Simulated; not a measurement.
# What PBE and RPA@PBE cost for C4H7AgN2S

C4H7AgN2S has 15 atoms, and is taken here as neutral and with spin multiplicity 1. A run at the RPA@PBE/def2-TZVP level (305 basis functions) needed 16 s, on 4 threads of an Arm Neoverse V2, building on an earlier run. Every run below took under a minute.

Neighbour distances include: Ag–S 2.32 Å, Ag–C 2.07 Å, C–S 1.84 Å, C–N 1.36 to 1.38 Å. Single points, run with an electronic-structure code. Settings: no search from other starts. Each one ran with 4 threads of an Arm Neoverse V2.

| Method | Basis | Energy (hartree) | Correlation energy (hartree) | HOMO–LUMO gap (eV) | Dipole (D) | Wall time | Notes |
| --- | --- | --- | --- | --- | --- | --- | --- |
| PBE-D4 | def2-TZVP (305 functions) | −810.99669 | – | 2.08 | 10.39 | 4.7 s | core potential; started from an earlier run; also forces |
| r²SCAN-D4 | def2-TZVP (305 functions) | −811.34258 | – | 2.42 | – | 8.5 s | core potential; started from an earlier run |
| HF | STO-3G (73 functions) | −5800.92828 | – | 9.96 | – | 0.60 s |  |
| HSE06-D4 | def2-TZVP (305 functions) | −810.99675 | – | 3.27 | – | 7.5 s | core potential; started from an earlier run |
| PBE0-D4 | def2-TZVP (305 functions) | −811.02011 | – | 4.04 | – | 9.0 s | core potential; started from an earlier run |
| r²SCANh-D4 | def2-TZVP (305 functions) | −811.30841 | – | 3.16 | – | 12 s | core potential; started from an earlier run |
| PBE-QIDH | def2-TZVP (305 functions) | −810.74530 | – | – | – | 13 s | 11 frozen orbitals; core potential; started from an earlier run |
| MP2 | def2-TZVP (305 functions) | −809.92493 | −1.72345 | – | – | 8.0 s | 11 frozen orbitals; core potential; started from an earlier run |
| RPA@PBE | def2-TZVP (305 functions) | −810.68573 | −2.58042 | – | – | 16 s | 11 frozen orbitals; core potential; started from an earlier run |

No ratio to PBE-D4/def2-TZVP is drawn for the higher levels, since the runs differ in settings.

The RPA@PBE/def2-TZVP run was launched with `dft run in.yaml --threads 4 --pin off --events-out ev --progress --plain --max-ram 4787MiB`.

Each time is the wall time of a single run on a host shared with other jobs, which makes it rough. The program was a development build of December 2026, and later builds may differ in speed. Results belong to these settings; their convergence is not shown here.
